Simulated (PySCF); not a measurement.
# C5H5S at 2 levels of theory: results, times and hardware

C5H5S (SMILES C=C=C1CC1[S]) has 11 atoms, and is taken here as neutral and with spin multiplicity 2. A run at the M06-2X/def2-TZVP level (222 basis functions) finished in 2.5 min in PySCF, on 1 thread of an Intel Xeon at 2.5 GHz. Every run below took under five minutes.

Neighbour distances: C–S 1.74 Å, C–C 1.29 to 1.53 Å, C–H 1.09 to 1.10 Å. Single points, run with PySCF 2.14.0 (with in-house routines). Settings: def2-TZVP (222 functions); unrestricted; density fitting. Each one ran with 1 thread of an Intel Xeon at 2.5 GHz.
- LDA: 52 s; energy −588.51623 hartree, dipole 2.41 D
- M06-2X: 2.5 min; energy −591.56339 hartree, dipole 1.90 D

No ratio is drawn from the two times, since the runs differ in settings.

Times are wall-clock times, each measured once on a host shared with other jobs, which makes it rough. Results belong to these settings; their convergence is not shown here.
